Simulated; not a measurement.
# Ge2H5OCl at 11 levels of theory: results, times and hardware

Ge2H5OCl (SMILES [OH][GeH]([Cl])[GeH3]) has 9 atoms, and is taken here as neutral and with spin multiplicity 1. A run at the CCSD(T)/def2-TZVPP level (239 basis functions) needed 4.5 min, on 4 threads of an Arm Neoverse V2.

Neighbour distances include: Ge–Ge 2.43 Å, Ge–Cl 2.17 Å, Ge–O 1.77 Å, Ge–H 1.53 to 1.54 Å. Single points, computed with an electronic-structure code. Each run used 4 threads of an Arm Neoverse V2.

| Method | Basis | Energy (hartree) | Correlation energy (hartree) | HOMO–LUMO gap (eV) | Dipole (D) | Wall time | Notes |
| --- | --- | --- | --- | --- | --- | --- | --- |
| LDA | def2-TZVPP (239 functions) | −4684.18244 | – | 5.38 | – | 1.4 s |  |
| BLYP-D4 | def2-TZVPP (239 functions) | −4692.66164 | – | 5.43 | – | 2.5 s |  |
| B97M-V | def2-TZVPP (239 functions) | −4691.64559 | – | 6.22 | – | 11 s |  |
| r²SCAN-D4 | def2-TZVPP (239 functions) | −4692.47855 | – | 6.12 | 2.02 | 6.5 s | also forces |
| HSE06-D4 | def2-TZVPP (239 functions) | −4691.79914 | – | 6.91 | – | 4.8 s |  |
| PBE0-D4 | def2-TZVPP (239 functions) | −4691.80986 | – | 7.67 | – | 4.5 s |  |
| r²SCAN0-D4 | def2-TZVPP (239 functions) | −4692.42593 | – | 8.02 | – | 8.0 s |  |
| PBE-QIDH | def2-TZVPP (239 functions) | −4691.05840 | – | – | – | 7.5 s | 24 frozen orbitals |
| MP2 | def2-QZVPP (455 functions) | −4689.75007 | −1.51563 | – | – | 29 s | 24 frozen orbitals |
| RPA@PBE | def2-TZVPP (239 functions) | −4689.55736 | −1.50742 | – | – | 6.0 s | 24 frozen orbitals |
| CCSD(T) | def2-TZVPP (239 functions) | −4689.15065 | −1.01721 | – | – | 4.5 min | 24 frozen orbitals |

At the same numerical settings on the same kind of machine, PBE-QIDH/def2-TZVPP took about 5.2 times as long as LDA/def2-TZVPP, RPA@PBE/def2-TZVPP about 4.1 times and CCSD(T)/def2-TZVPP about 190 times. No ratio to LDA/def2-TZVPP is drawn for r²SCAN-D4/def2-TZVPP or MP2/def2-QZVPP, since the runs differ in settings.

The CCSD(T)/def2-TZVPP run was launched with `dft run in.yaml --threads 4 --pin off --events-out ev --progress --plain --max-ram 10444MiB`.

Times are wall-clock times, each measured once on a shared host, where other jobs can slow it. The times of the program are those of a development build of December 2026. Unless noted, its times include a search for a lower state from other starts. Results belong to these settings; their convergence is not shown here.
